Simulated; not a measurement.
Timings for CH4F2SSi: PBE, CCSD(T) and more

CH4F2SSi (SMILES F[SiH2]C(F)S) has 9 atoms, and is taken here as neutral and with spin multiplicity 1. A run at the CCSD(T)/def2-TZVPP level (233 basis functions) finished in 2.0 min, on 4 threads of an Arm Neoverse V1. Every run below took under five minutes.

Neighbour distances include: Si–F 1.60 Å, C–S 1.78 Å, Si–C 1.89 Å, C–F 1.39 Å. Single points, computed with an electronic-structure code. Each one ran with 4 threads of an Arm Neoverse V1.

Method     Basis                       Energy (hartree)  Correlation energy (hartree)  HOMO–LUMO gap (eV)  Dipole (D)  Wall time  Notes
PBE-D4     def2-TZVPP (233 functions)  −927.50328        –                             5.25                0.56        2.6 s      also forces
r²SCAN-D4  def2-TZVPP (233 functions)  −927.90458        –                             5.88                0.65        4.3 s      also forces
PBE0-D4    def2-TZVPP (233 functions)  −927.56694        –                             7.40                –           2.8 s
ωB97M-V    def2-TZVPP (233 functions)  −927.95035        –                             11.41               0.64        11 s       also forces
ωB97X-V    def2-TZVPP (233 functions)  −927.87811        –                             11.87               –           7.0 s
B2PLYP     def2-TZVPP (233 functions)  −927.67331        –                             –                   –           4.6 s      13 frozen orbitals
MP2        def2-QZVPP (431 functions)  −926.80063        −1.05078                      –                   –           17 s       13 frozen orbitals
CCSD(T)    def2-TZVPP (233 functions)  −926.75888        −1.04071                      –                   –           2.0 min    13 frozen orbitals

With matching settings and hardware, r²SCAN-D4/def2-TZVPP took about 1.6 times as long as PBE-D4/def2-TZVPP, and ωB97M-V/def2-TZVPP about 4.0 times. No ratio to PBE-D4/def2-TZVPP is drawn for the other higher levels, since the runs differ in settings.

The CCSD(T)/def2-TZVPP run was launched with:
    dft run in.yaml --threads 4 --pin off --events-out ev --progress --plain --max-ram 10444MiB

Each time is the wall time of a single run on a host shared with other jobs, which makes it rough. The program was a development build of December 2026, and later builds may differ in speed. Unless noted, its times include a search for a lower state from other starts. Results belong to these settings; their convergence is not shown here.
